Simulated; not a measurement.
# HSO2: results and run times by method

HSO2 has 4 atoms, and is taken here with a charge of −1 and with spin multiplicity 1. A run at the CCSD(T)/def2-TZVPPD level (148 basis functions) needed 16 s, on 2 threads of an Arm Neoverse V1. Every run below took under a minute.

Neighbour distances: S–O 1.70 Å, O–O 1.48 Å, O–H 0.97 Å. Single points, computed with an electronic-structure code. Settings: def2-TZVPPD (148 functions). Hardware for each run: 2 threads of an Arm Neoverse V1.

| Method | Energy (hartree) | Correlation energy (hartree) | HOMO–LUMO gap (eV) | Wall time | Notes |
| --- | --- | --- | --- | --- | --- |
| PBE-D4 | −548.93970 | – | – | 1.1 s |  |
| r²SCAN-D4 | −549.14823 | – | – | 2.5 s |  |
| B3LYP-D4 | −549.27302 | – | – | 1.6 s |  |
| PBE0-D4 | −548.94962 | – | 4.01 | 1.4 s |  |
| ωB97M-V | −549.18704 | – | – | 5.0 s |  |
| CCSD(T) | −548.52319 | −0.72497 | – | 16 s | 7 frozen orbitals |

On like hardware and at like settings, r²SCAN-D4 took about 2.2 times as long as PBE-D4, ωB97M-V about 4.5 times and CCSD(T) about 15 times. The highest filled level lies above zero in at least one run, where the extra charge is then held only by the finite basis.

The CCSD(T) run was launched with `dft run in.yaml --threads 2 --pin off --events-out ev --progress --plain --max-ram 4352MiB`.

Each time is the wall time of a single run on a host shared with other jobs, which makes it rough. The times of the program are those of a development build of December 2026. Unless noted, its times include a search for a lower state from other starts. Results belong to these settings; their convergence is not shown here.
